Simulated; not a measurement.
CBFTe at 2 levels of theory: results, times and hardware

CBFTe (SMILES B#C[Te]F) has 4 atoms, and is taken here as neutral and with spin multiplicity 1. A run at the r²SCAN-D4/def2-SVP level (68 basis functions) took 2.7 s, on 1 thread of an Arm Neoverse V1. Every run below took under ten seconds.

Neighbour distances: Te–F 2.02 Å, C–Te 2.01 Å, B–C 1.33 Å. Single points, computed with an electronic-structure code. Each run used 1 thread of an Arm Neoverse V1.

Method     Basis                    Energy (hartree)  Wall time  Notes
r²SCAN-D4  def2-SVP (68 functions)  −430.47550        2.7 s      no search from other starts; core potential
HF         STO-3G (42 functions)    −6706.60002       0.68 s

No ratio is drawn from the two times, since the runs differ in settings.

The r²SCAN-D4/def2-SVP run was launched with:
    dft run input.yaml --threads 1 --pin off --max-ram 2610MiB --events-out events.jsonl --progress --plain --runs-dir runs

Each time is the wall time of a single run on a shared host, where other jobs can slow it. The program was a development build of December 2026, and later builds may differ in speed. Unless noted, its times include a search for a lower state from other starts. Results belong to these settings; their convergence is not shown here.
